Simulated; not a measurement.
# How long does CCSD(T) take for CH3BF2Ga?

CH3BF2Ga (SMILES [CH3][Ga+][B](F)F) has 8 atoms, and is taken here with a charge of +1 and with spin multiplicity 1. A run at the CCSD(T)/def2-SVP level (103 basis functions) needed 11 s, on 2 threads of an Arm Neoverse V2.

Neighbour distances: Ga–C 1.93 Å, Ga–B 2.14 Å, B–F 1.30 Å, C–H 1.10 Å. Single points, computed with an electronic-structure code. Each one ran with 2 threads of an Arm Neoverse V2.

| Method | Basis | Energy (hartree) | Correlation energy (hartree) | HOMO–LUMO gap (eV) | Wall time | Notes |
| --- | --- | --- | --- | --- | --- | --- |
| PBE0 | def2-TZVPD (235 functions) | −2188.72719 | – | 6.14 | 8.7 s | also forces |
| MP2 | def2-TZVPP (214 functions) | −2187.36446 | −0.95681 | – | 4.2 s | 13 frozen orbitals |
| CCSD(T) | def2-SVP (103 functions) | −2186.64701 | −0.81403 | – | 11 s | 13 frozen orbitals |

No ratio to PBE0/def2-TZVPD is drawn for MP2/def2-TZVPP or CCSD(T)/def2-SVP, since the runs differ in settings.

Another geometry was used too. Neighbour distances: Ga–C 2.05 Å, Ga–B 2.23 Å, B–F 1.29 Å, C–H 1.10 Å. Single point, computed with an electronic-structure code. Settings: def2-SVP (103 functions); no search from other starts. r²SCAN-D4 took 1.9 s on 2 threads of an Arm Neoverse V2. Result: energy −2188.54677 hartree, HOMO–LUMO gap 4.49 eV.

The CCSD(T)/def2-SVP run was launched with `dft run input.yaml --threads 2 --pin off --max-ram 4350MiB --events-out events.jsonl --progress --plain --runs-dir runs`.

Times are wall-clock times, each measured once on a shared host, where other jobs can slow it. The times of the program are those of a development build of December 2026. Unless noted, its times include a search for a lower state from other starts. Results belong to these settings; their convergence is not shown here.
